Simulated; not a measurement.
# Timings for Zn2SnN: PBE and r²SCAN

The system is a crystal of composition Zn2SnN. A run at the r²SCAN level (8 atoms, 8×8×8 k mesh) needed 96 s, on 1 thread of an Arm Neoverse V1. Every run below took under five minutes.

Cell: 8 atoms, space group I-42d, edges of 6.000 Å, angles of 121.2°, 121.2° and 87.9°, 18.73 Å³ per atom. Single points with forces and stress, computed with an electronic-structure code. Settings: no spin polarisation. Hardware for each run: 1 thread of an Arm Neoverse V1.
- PBE (plane waves to 420 eV with PAW; 4×4×4 mesh): 8.8 s; no gap, pressure 0.1 GPa, largest force 0.011 eV/Å
- r²SCAN (plane waves to 500 eV with PAW; 8×8×8 mesh): 96 s; no gap, pressure −2.5 GPa, largest force 0.041 eV/Å

No cost ratio is given, since the runs differ in settings.

The r²SCAN run was launched with `dft run input.yaml --threads 1 --pin off --max-ram 2560MiB --backend cpu --events-out ev --progress --plain --runs-dir out`.

Times are wall-clock times, each measured once on a host shared with other jobs, which makes it rough. The program was a development build of December 2026, and later builds may differ in speed. The results hold for the settings shown, and need not be converged.
